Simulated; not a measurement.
# How long does r²SCAN take for BNHO?

BNHO (SMILES B=N[O-]) has 4 atoms, and is taken here with a charge of −1 and with spin multiplicity 1. A run at the r²SCAN-D4/def2-SVPD level (71 basis functions) needed 1.8 s, on 1 thread of an Intel Xeon at 2.5 GHz (Skylake/Cascade Lake).

Neighbour distances: N–O 1.31 Å, B–N 1.24 Å, B–H 1.16 Å. Single points, computed with an electronic-structure code. Hardware for each run: 1 thread of an Intel Xeon at 2.5 GHz (Skylake/Cascade Lake).

| Method | Basis | Energy (hartree) | Wall time | Notes |
| --- | --- | --- | --- | --- |
| r²SCAN-D4 | def2-SVPD (71 functions) | −155.19390 | 1.8 s | no search from other starts |
| HF | STO-3G (16 functions) | −152.29004 | 0.17 s |  |

No cost ratio is given, since the runs differ in settings.

The r²SCAN-D4/def2-SVPD run was launched with `dft run input.yaml --threads 1 --pin off --max-ram 2610MiB --events-out events.jsonl --progress --plain --runs-dir runs`.

Times are wall-clock times, each measured once on a host shared with other jobs, which makes it rough. The times of the program are those of a development build of December 2026. Unless noted, its times include a search for a lower state from other starts. Results belong to these settings; their convergence is not shown here.
